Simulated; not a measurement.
# Timings for C3H11NOSi: r²SCAN, CCSD(T) and more

C3H11NOSi (SMILES CCO[SiH](C)N) has 17 atoms, and is taken here as neutral and with spin multiplicity 1. A run at the CCSD(T)/def2-SVP level (143 basis functions) finished in 26 s, on 4 threads of an Arm Neoverse V1. Every run below took under five minutes.

Neighbour distances at the start include: Si–O 1.61 Å, Si–N 1.76 Å, Si–C 1.86 Å, C–O 1.45 Å. Geometry optimisations, run with an electronic-structure code.

| Method | Basis | Energy (hartree) | Dipole (D) | Wall time | Hardware |
| --- | --- | --- | --- | --- | --- |
| r²SCAN-D4 | 6-31G (80 functions) | −540.17590 | 0.90 | 96 s | 1 thread, Intel Xeon at 2.7 GHz |
| B3LYP-D4 | STO-3G (45 functions) | −533.93400 | 0.86 | 34 s | 1 thread, Arm Neoverse V1 |

No ratio is drawn from the two times, since the runs differ in hardware and settings.

Another geometry was used too. Neighbour distances include: Si–O 1.68 Å, Si–N 1.72 Å, Si–C 1.87 Å, C–O 1.40 Å. Single points, computed with an electronic-structure code. Hardware for each run: 4 threads of an Arm Neoverse V1.

| Method | Basis | Energy (hartree) | Correlation energy (hartree) | Wall time | Notes |
| --- | --- | --- | --- | --- | --- |
| MP2 | def2-TZVPP (351 functions) | −539.56371 | −1.10468 | 7.8 s | 10 frozen orbitals |
| CCSD(T) | def2-SVP (143 functions) | −539.03926 | −0.98158 | 26 s | 10 frozen orbitals |

No cost ratio is given, since the runs differ in settings.

The CCSD(T)/def2-SVP run was launched with `dft run input.yaml --threads 4 --pin off --max-ram 7830MiB --events-out events.jsonl --progress --plain --runs-dir runs`.

Each time is the wall time of a single run on a host shared with other jobs, which makes it rough. The times of the program are those of a development build of December 2026. Unless noted, its times include a search for a lower state from other starts. The results hold for the settings shown, and need not be converged.
